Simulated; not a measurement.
# Ru2Br6 at 3 levels of theory: results, times and hardware

Ru2Br6 has 8 atoms, and is taken here as neutral and with spin multiplicity 1. A run at the PBE0-D4/def2-TZVP level (368 basis functions) finished in 67 s, on 4 threads of an Arm Neoverse V2, building on an earlier run. Every run below took under five minutes.

Neighbour distances: Ru–Ru 2.11 Å, Ru–Br 2.33 to 2.38 Å, Br–Br 2.59 Å. Single points, run with an electronic-structure code. Settings: def2-TZVP (368 functions); no search from other starts; core potential; started from an earlier run. Each one ran with 4 threads of an Arm Neoverse V2.

| Method | Energy (hartree) | HOMO–LUMO gap (eV) | Dipole (D) | Wall time | Notes |
| --- | --- | --- | --- | --- | --- |
| PBE-D4 | −15632.74438 | 0.32 | 2.06 | 16 s | also forces |
| r²SCAN-D4 | −15634.95434 | 0.42 | – | 34 s |  |
| PBE0-D4 | −15633.09139 | 1.71 | – | 67 s |  |

No ratio to PBE-D4 is drawn for r²SCAN-D4 or PBE0-D4, since the runs differ in settings.

The PBE0-D4 run was launched with `dft run in.yaml --threads 4 --pin off --events-out ev --progress --plain --max-ram 6963MiB`.

Each time is the wall time of a single run on a host shared with other jobs, which makes it rough. The program was a development build of December 2026, and later builds may differ in speed. The results hold for the settings shown, and need not be converged.
